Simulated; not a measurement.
# C5H4ClN3: results and run times by method

C5H4ClN3 (SMILES Cn1ncc(Cl)c1C#N) has 13 atoms, and is taken here as neutral and with spin multiplicity 1. A run at the CCSD(T)/def2-SVP level (150 basis functions) needed 43 s, on 4 threads of an Arm Neoverse V1.

Neighbour distances include: C–Cl 1.72 Å, N–N 1.33 Å, C–N 1.16 to 1.45 Å, C–C 1.40 to 1.42 Å. Single points, computed with an electronic-structure code. Each run used 4 threads of an Arm Neoverse V1.

| Method | Basis | Energy (hartree) | Correlation energy (hartree) | Wall time | Notes |
| --- | --- | --- | --- | --- | --- |
| MP2 | def2-TZVPP (346 functions) | −816.17599 | −1.57184 | 13 s | 13 frozen orbitals |
| CCSD(T) | def2-SVP (150 functions) | −815.40588 | −1.36132 | 43 s | 13 frozen orbitals |

No ratio is drawn from the two times, since the runs differ in settings.

Another geometry was used too. Neighbour distances include: C–Cl 1.71 Å, N–N 1.32 Å, C–N 1.15 to 1.43 Å, C–C 1.40 Å. Single point, run with an electronic-structure code. Settings: def2-SVP (150 functions); no search from other starts. r²SCAN-D4 took 2.3 s on 4 threads of an Arm Neoverse V1. Result: energy −816.71540 hartree.

The CCSD(T)/def2-SVP run was launched with `dft run input.yaml --threads 4 --pin off --max-ram 7830MiB --events-out events.jsonl --progress --plain --runs-dir runs`.

Times are wall-clock times, each measured once on a shared host, where other jobs can slow it. The times of the program are those of a development build of December 2026. Unless noted, its times include a search for a lower state from other starts. Results belong to these settings; their convergence is not shown here.
